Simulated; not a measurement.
# Ti3Te2Se: results and run times by method

The system is a crystal of composition Ti3Te2Se. A run at the r²SCAN level (6 atoms, 10×10×4 k mesh) took 3.6 min, on 1 thread of an Intel Xeon at 2.5 GHz (Skylake/Cascade Lake). Every run below took under five minutes.

Cell: 6 atoms, space group P4mm, edges of 3.497, 3.497 and 10.477 Å, angles of 90°, 21.35 Å³ per atom. Single points with forces and stress, computed with an electronic-structure code.
- PBE (plane waves to 420 eV with PAW; 6×6×2 mesh; spin-polarised; also populations): 43 s on 4 threads of an Intel Xeon at 2.5 GHz (Skylake/Cascade Lake); no gap, pressure 0.1 GPa, largest force 0.043 eV/Å, net moment 0.16 μB
- r²SCAN (plane waves to 500 eV with PAW; 10×10×4 mesh; no spin polarisation): 3.6 min on 1 thread of an Intel Xeon at 2.5 GHz (Skylake/Cascade Lake); no gap, pressure −0.7 GPa, largest force 0.219 eV/Å

No ratio is drawn from the two times, since the runs differ in hardware and settings.

The r²SCAN run was launched with `dft run input.yaml --threads 1 --pin off --max-ram 2560MiB --backend cpu --events-out ev --progress --plain --runs-dir out`.

Each time is the wall time of a single run on a shared host, where other jobs can slow it. The times of the program are those of a development build of December 2026. Results belong to these settings; their convergence is not shown here.
